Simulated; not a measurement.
Ge49Si79: results and run times by method

The system is a periodic cell of composition Ge49Si79. A run at the HSE06 level (128 atoms, 1×1×1 k mesh) finished in 2.1 min, on one NVIDIA GB300 GPU and 8 threads of an Arm Neoverse V2. Every run below took under five minutes.

Cell: 128 atoms, space group P1, edges of 15.601 Å, angles of 60°, 20.98 Å³ per atom. Single point with forces, populations and analysis of states, run with an electronic-structure code. Settings: plane waves to 420 eV with PAW; a 1×1×1 k mesh; no spin polarisation. HSE06 took 2.1 min on one NVIDIA GB300 GPU and 8 threads of an Arm Neoverse V2. Result: gap 1.20 eV, largest force 0.117 eV/Å.

Starting cell: 128 atoms, space group P1, edges of 15.627 Å, angles of 60°, 21.08 Å³ per atom. Relaxation of the atoms and part of the cell, computed with an electronic-structure code. Further output: populations. Settings: plane waves to 420 eV with PAW; a 1×1×1 shifted k mesh; no spin polarisation. PBEsol took 13 s on one NVIDIA GB300 GPU and 8 threads of an Arm Neoverse V2. Result: relaxed volume 20.98 Å³/atom, gap 0.91 eV.

Times are wall-clock times, each measured once on a shared host, where other jobs can slow it. Other jobs may have used the GPU too. The times of the program are those of a development build of December 2026. Gaps are read on the k mesh, which can miss the band edges. Results belong to these settings; their convergence is not shown here.
